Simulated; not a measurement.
# The cost of calculations on GaNHOF

GaNHOF has 5 atoms, and is taken here as neutral and with spin multiplicity 1. A run at the r²SCAN-D4/def2-SVP level (79 basis functions) needed 3.9 s, on 1 thread of an AMD EPYC (Zen 3). Every run below took under ten seconds.

Neighbour distances: Ga–F 1.81 Å, Ga–O 2.12 Å, N–O 1.24 Å, N–H 1.04 Å. Single points, computed with an electronic-structure code. Each run used 1 thread of an AMD EPYC (Zen 3).

| Method | Basis | Energy (hartree) | HOMO–LUMO gap (eV) | Wall time | Notes |
| --- | --- | --- | --- | --- | --- |
| r²SCAN-D4 | def2-SVP (79 functions) | −2154.66972 | 1.43 | 3.9 s | no search from other starts |
| HF | STO-3G (34 functions) | −2126.91642 | – | 3.3 s |  |

No ratio is drawn from the two times, since the runs differ in settings.

The r²SCAN-D4/def2-SVP run was launched with `dft run input.yaml --threads 1 --pin off --max-ram 2610MiB --events-out events.jsonl --progress --plain --runs-dir runs`.

Times are wall-clock times, each measured once on a host shared with other jobs, which makes it rough. The times of the program are those of a development build of December 2026. Unless noted, its times include a search for a lower state from other starts. The results hold for the settings shown, and need not be converged.
